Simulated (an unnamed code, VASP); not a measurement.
# CsSi2Sb3 at 2 levels of theory: results, times and hardware

The system is a crystal of composition CsSi2Sb3. A relaxation of cell and atoms at the r²SCAN+rVV10 level (6 atoms, 8×8×8 k mesh) took 9.5 min in the unnamed code, on 2 threads of an Arm Neoverse N1.

Starting cell: 6 atoms, space group Immm, edges of 7.991 Å, angles of 152.6°, 130.2° and 57.8°, 29.74 Å³ per atom. Relaxation of cell and atoms, computed with the unnamed code. Settings: plane waves to 500 eV with PAW; an 8×8×8 k mesh; no spin polarisation. r²SCAN+rVV10 took 9.5 min on 2 threads of an Arm Neoverse N1. Result: relaxed volume 31.11 Å³/atom, no gap.

The cell is the same as at the start above. Single point with forces and stress, computed with VASP 6.6.1. Settings: plane waves to 500 eV with PAW (Cs_sv, Sb, Si); a 6×6×6 k mesh; no spin polarisation; PBEsol with 1 MPI rank on an Intel Xeon. Result: no gap, pressure 0.2 GPa, largest force 0.057 eV/Å.

The r²SCAN+rVV10 run was launched with `dft run input.yaml --threads 2 --pin off --max-ram 2211MiB --backend cpu --events-out ev --progress --plain --runs-dir out`.

Times are wall-clock times, each measured once on a shared host, where other jobs can slow it. The unnamed code was a development build of December 2026, and later builds may differ in speed. The results hold for the settings shown, and need not be converged.
